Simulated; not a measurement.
# Mg4GeSi: results and run times by method

The system is a crystal of composition Mg4GeSi. A run at the HSE06 level (6 atoms, 4×4×4 k mesh) finished in 86 s, on 4 threads of an Arm Neoverse V1. Every run below took under five minutes.

Cell: 6 atoms, space group R-3m, edges of 7.776 Å, angles of 33.6°, 21.36 Å³ per atom. Single points with forces and stress, computed with an electronic-structure code. Settings: no spin polarisation.

| Method | Basis | k mesh | Gap (eV) | Pressure (GPa) | Largest force (eV/Å) | Wall time | Hardware | Notes |
| --- | --- | --- | --- | --- | --- | --- | --- | --- |
| PBE | PAW, 420 eV | 4×4×4 | 0.14 | 1.0 | 0.036 | 2.0 s | 4 threads, Arm Neoverse N1 |  |
| r²SCAN | PAW, 500 eV | 6×6×6 | 0.43 | 0.0 | 0.000 | 5.7 s | 4 threads, Arm Neoverse V1 | also bands on a path |
| HF | PAW, 420 eV | 4×4×4 | 4.84 | 3.2 | 0.013 | 1.8 min | 4 threads, Arm Neoverse V1 | also bands on a path and fields on a grid |
| HSE06 | PAW, 420 eV | 4×4×4 | 0.51 | 0.2 | 0.022 | 86 s | 4 threads, Arm Neoverse V1 | also bands on a path and fields on a grid |
| PBE0 | PAW, 420 eV | 4×4×4 | 1.11 | 0.1 | 0.022 | 82 s | 4 threads, Arm Neoverse V1 | also bands on a path |

No ratio to PBE is drawn for r²SCAN, HSE06 or PBE0, since the runs differ in hardware and settings. The gap is 0.37 eV wider with HSE06 than with PBE.

Starting cell: 6 atoms, space group R-3m, edges of 7.822 Å, angles of 33.6°, 21.76 Å³ per atom. Relaxations of cell and atoms, computed with an electronic-structure code. Settings: a 6×6×6 k mesh; no spin polarisation. Hardware for each run: 4 threads of an Arm Neoverse V1.

| Method | Basis | Relaxed volume (Å³/atom) | Gap (eV) | Wall time | Notes |
| --- | --- | --- | --- | --- | --- |
| LDA | PAW, 420 eV | 20.57 | 0.09 | 12 s | also fields on a grid |
| r²SCAN | PAW, 500 eV | 21.36 | 0.43 | 23 s |  |

No ratio is drawn from the two times, since the runs differ in settings.

The HSE06 run was launched with `dft run input.yaml --threads 4 --pin off --max-ram 5529MiB --backend cpu --events-out ev --progress --plain --runs-dir out`.

Each time is the wall time of a single run on a shared host, where other jobs can slow it. The times of the program are those of a development build of December 2026. Gaps are read on the k mesh, which can miss the band edges. Results belong to these settings; their convergence is not shown here.
